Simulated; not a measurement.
AlGeNHCl: results and run times by method

AlGeNHCl has 5 atoms, and is taken here as neutral and with spin multiplicity 1. A run at the r²SCAN-D4/def2-SVP level (87 basis functions) took 1.7 s, on 2 threads of an Arm Neoverse V1.

Neighbour distances: Ge–N 1.69 Å, Al–N 1.79 Å, Cl–H 1.33 Å. No bond of normal length joins AlGeN and HCl, which come within 1.83 Å. Single points, run with an electronic-structure code. Each one ran with 2 threads of an Arm Neoverse V1.

Method     Basis                    Energy (hartree)  Wall time  Notes
r²SCAN-D4  def2-SVP (87 functions)  −2834.37672       1.7 s      no search from other starts
HF         STO-3G (42 functions)    −2799.59864       0.22 s

No cost ratio is given, since the runs differ in settings.

The r²SCAN-D4/def2-SVP run was launched with:
    dft run input.yaml --threads 2 --pin off --max-ram 4350MiB --events-out events.jsonl --progress --plain --runs-dir runs

Times are wall-clock times, each measured once on a host shared with other jobs, which makes it rough. The times of the program are those of a development build of December 2026. Unless noted, its times include a search for a lower state from other starts. Results belong to these settings; their convergence is not shown here.
